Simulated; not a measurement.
# C2HF3: results and run times by method

C2HF3 (SMILES F[C]C(F)F) has 6 atoms, and is taken here as neutral and with spin multiplicity 3, which need not be its ground state. A run at the CCSD(T)/def2-TZVP level (161 basis functions) finished in 3.8 min, on 2 threads of an Arm Neoverse V2.

Neighbour distances: C–F 1.32 to 1.36 Å, C–C 1.46 Å, C–H 1.11 Å. Single points, run with an electronic-structure code. Settings: unrestricted. Each one ran with 2 threads of an Arm Neoverse V2.
- r²SCAN-D4 (def2-SVP, 75 functions; no search from other starts): 1.5 s; energy −375.72882 hartree
- HF (STO-3G, 26 functions): 0.10 s; energy −369.38887 hartree

No cost ratio is given, since the runs differ in settings.

Another geometry was used too. Neighbour distances: C–F 1.31 to 1.36 Å, C–C 1.49 Å, C–H 1.11 Å. Single point, run with an electronic-structure code. Settings: def2-TZVP (161 functions); unrestricted. CCSD(T) (5 frozen orbitals) took 3.8 min on 2 threads of an Arm Neoverse V2. Result: energy −375.72830 hartree, correlation energy −1.04948 hartree.

The CCSD(T)/def2-TZVP run was launched with `dft run input.yaml --threads 2 --pin off --max-ram 4350MiB --events-out events.jsonl --progress --plain --runs-dir runs`.

Times are wall-clock times, each measured once on a shared host, where other jobs can slow it. The program was a development build of December 2026, and later builds may differ in speed. Unless noted, its times include a search for a lower state from other starts. The results hold for the settings shown, and need not be converged.
